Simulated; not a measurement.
# FeO2: results and run times by method

The system is a crystal of composition FeO2. A run at the PBEsol0 level (3 atoms, 5×5×3 k mesh) needed 42 s, on one NVIDIA H100 GPU and 2 threads of an AMD EPYC 7R13 (Zen 3).

Cell: 3 atoms, space group C2/m, edges of 3.045, 3.045 and 4.597 Å, angles of 94°, 94° and 56.9°, 11.87 Å³ per atom. Single points with forces and stress, computed with an electronic-structure code. Settings: plane waves to 420 eV with PAW; spin-polarised.
- LDA (10×10×6 mesh): 15 s on 1 thread of an Intel Xeon at 2.3 GHz; no gap, pressure −29.8 GPa, largest force 1.916 eV/Å, net moment 2.00 μB
- PBE (10×10×6 mesh): 15 s on 1 thread of an Intel Xeon at 2.3 GHz; no gap, pressure −18.4 GPa, largest force 1.247 eV/Å, net moment 2.00 μB
- PBEsol0 (5×5×3 mesh): 42 s on one NVIDIA H100 GPU and 2 threads of an AMD EPYC 7R13 (Zen 3); gap 2.09 eV, pressure −26.2 GPa, largest force 2.031 eV/Å, net moment 2.00 μB

No ratio to PBE is drawn for PBEsol0, since the runs differ in hardware and settings. The forces show that the atoms are well away from equilibrium.

Times are wall-clock times, each measured once on a host shared with other jobs, which makes it rough. Other jobs may have used the GPU too. The program was a development build of December 2026, and later builds may differ in speed. With spin, its times can include a search for a lower state. Gaps are read on the k mesh, which can miss the band edges. Some runs may not have reached the lowest state. Results belong to these settings; their convergence is not shown here.
